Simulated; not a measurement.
# C3H7BCa at 2 levels of theory: results, times and hardware

C3H7BCa has 12 atoms, and is taken here as neutral and with spin multiplicity 1. A run at the r²SCAN-D4/def2-SVP level (115 basis functions) took 2.9 s, on 2 threads of an Arm Neoverse V1. Every run below took under ten seconds.

Neighbour distances include: Ca–C 2.95 to 3.14 Å, Ca–B 2.24 Å, C–C 1.50 Å, B–C 1.61 Å. Single points, computed with an electronic-structure code. Each run used 2 threads of an Arm Neoverse V1.
- r²SCAN-D4 (def2-SVP, 115 functions; no search from other starts): 2.9 s; energy −820.54566 hartree
- HF (STO-3G, 40 functions): 0.22 s; energy −810.51026 hartree

No cost ratio is given, since the runs differ in settings.

The r²SCAN-D4/def2-SVP run was launched with `dft run input.yaml --threads 2 --pin off --max-ram 4350MiB --events-out events.jsonl --progress --plain --runs-dir runs`.

Times are wall-clock times, each measured once on a host shared with other jobs, which makes it rough. The times of the program are those of a development build of December 2026. Unless noted, its times include a search for a lower state from other starts. The results hold for the settings shown, and need not be converged.
